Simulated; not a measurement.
What r²SCAN and CCSD(T) cost for C5H12N2

C5H12N2 (SMILES NC1(N)CCCC1) has 19 atoms, and is taken here as neutral and with spin multiplicity 1. A run at the CCSD(T)/def2-SVP level (158 basis functions) took 3.4 min, on 2 threads of an AMD EPYC (Zen 3). Every run below took under five minutes.

Neighbour distances: C–N 1.46 Å, C–C 1.54 to 1.56 Å, N–H 1.02 Å, C–H 1.10 Å. Single points, computed with an electronic-structure code. Each run used 2 threads of an AMD EPYC (Zen 3).

Method   Basis                       Energy (hartree)  Correlation energy (hartree)  Wall time  Notes
MP2      def2-TZVPP (385 functions)  −306.62826        −1.29156                      74 s       7 frozen orbitals
CCSD(T)  def2-SVP (158 functions)    −306.16052        −1.16275                      3.4 min    7 frozen orbitals

No ratio is drawn from the two times, since the runs differ in settings.

Another geometry was used too. Neighbour distances: C–N 1.45 Å, C–C 1.53 to 1.55 Å, N–H 1.01 Å, C–H 1.09 Å. Single point, run with an electronic-structure code. Settings: def2-SVP (158 functions); no search from other starts. r²SCAN-D4 took 11 s on 2 threads of an AMD EPYC (Zen 3). Result: energy −306.84889 hartree, HOMO–LUMO gap 6.29 eV.

The CCSD(T)/def2-SVP run was launched with:
    dft run input.yaml --threads 2 --pin off --max-ram 5220MiB --events-out events.jsonl --progress --plain --runs-dir runs

Each time is the wall time of a single run on a host shared with other jobs, which makes it rough. The times of the program are those of a development build of December 2026. Unless noted, its times include a search for a lower state from other starts. The results hold for the settings shown, and need not be converged.
